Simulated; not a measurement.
# LuAs: results and run times by method

The system is a crystal of composition LuAs. A run at the r²SCAN level (4 atoms, 8×8×10 k mesh) took 42 s, on 2 threads of an Arm Neoverse V2. Every run below took under a minute.

Cell: 4 atoms, space group P4/nmm, edges of 5.004, 5.004 and 3.483 Å, angles of 90°, 21.81 Å³ per atom. Single points with forces, stress and populations, computed with an electronic-structure code. Settings: an 8×8×10 k mesh; no spin polarisation. Each run used 2 threads of an Arm Neoverse V2.
- LDA (plane waves to 420 eV with PAW): 15 s; no gap, pressure −6.5 GPa, largest force 0.115 eV/Å
- PBEsol (plane waves to 420 eV with PAW): 17 s; no gap, pressure −3.8 GPa, largest force 0.043 eV/Å
- r²SCAN (plane waves to 500 eV with PAW; also fields on a grid): 42 s; no gap, pressure −1.3 GPa, largest force 0.066 eV/Å

No ratio to LDA is drawn for r²SCAN, since the runs differ in settings.

The r²SCAN run was launched with `dft run input.yaml --threads 2 --pin off --max-ram 2662MiB --backend cpu --events-out ev --progress --plain --runs-dir out`.

Times are wall-clock times, each measured once on a shared host, where other jobs can slow it. The program was a development build of December 2026, and later builds may differ in speed. Results belong to these settings; their convergence is not shown here.
